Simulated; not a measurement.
# C2H8FGaSe at 11 levels of theory: results, times and hardware

C2H8FGaSe (SMILES [CH3][Ga-]([CH3])([F])[SeH2+]) has 13 atoms, and is taken here as neutral and with spin multiplicity 1. A run at the CCSD(T)/def2-SVP level (146 basis functions) finished in 47 s, on 4 threads of an Arm Neoverse V1.

Neighbour distances include: Ga–Se 2.81 Å, Ga–F 1.80 Å, Ga–C 1.97 Å, Se–H 1.47 Å. Single points, computed with an electronic-structure code. Each one ran with 4 threads of an Arm Neoverse V1.

| Method | Basis | Energy (hartree) | Correlation energy (hartree) | HOMO–LUMO gap (eV) | Dipole (D) | Wall time | Notes |
| --- | --- | --- | --- | --- | --- | --- | --- |
| LDA | def2-TZVPP (301 functions) | −4499.54298 | – | 4.76 | – | 2.7 s |  |
| revPBE-D4 | def2-TZVPP (301 functions) | −4507.04213 | – | 4.68 | – | 4.5 s |  |
| B97M-V | def2-TZVPP (301 functions) | −4506.57526 | – | 5.20 | – | 22 s |  |
| r²SCAN-D4 | def2-TZVPP (301 functions) | −4507.30727 | – | 5.20 | 2.83 | 11 s | also forces |
| HSE06-D4 | def2-TZVPP (301 functions) | −4506.68197 | – | 6.12 | – | 9.0 s |  |
| PBE0-D4 | def2-TZVPP (301 functions) | −4506.68969 | – | 6.90 | – | 8.5 s |  |
| ωB97X-V | def2-TZVPP (301 functions) | −4506.96375 | – | 11.39 | – | 18 s |  |
| B2PLYP | def2-TZVPP (301 functions) | −4506.54027 | – | – | – | 14 s | 21 frozen orbitals |
| MP2 | def2-TZVPP (301 functions) | −4504.19816 | −1.14033 | – | – | 10 s | 21 frozen orbitals |
| RPA@PBE | def2-TZVPP (301 functions) | −4504.78116 | −1.80559 | – | – | 14 s | 21 frozen orbitals |
| CCSD(T) | def2-SVP (146 functions) | −4503.30915 | −1.01205 | – | – | 47 s | 21 frozen orbitals |

On like hardware and at like settings, B2PLYP/def2-TZVPP took about 5.2 times as long as LDA/def2-TZVPP, MP2/def2-TZVPP about 3.7 times and RPA@PBE/def2-TZVPP about 5.2 times. No ratio to LDA/def2-TZVPP is drawn for r²SCAN-D4/def2-TZVPP or CCSD(T)/def2-SVP, since the runs differ in settings.

The CCSD(T)/def2-SVP run was launched with `dft run in.yaml --threads 4 --pin off --events-out ev --progress --plain --max-ram 11315MiB`.

Times are wall-clock times, each measured once on a host shared with other jobs, which makes it rough. The program was a development build of December 2026, and later builds may differ in speed. Unless noted, its times include a search for a lower state from other starts. The results hold for the settings shown, and need not be converged.
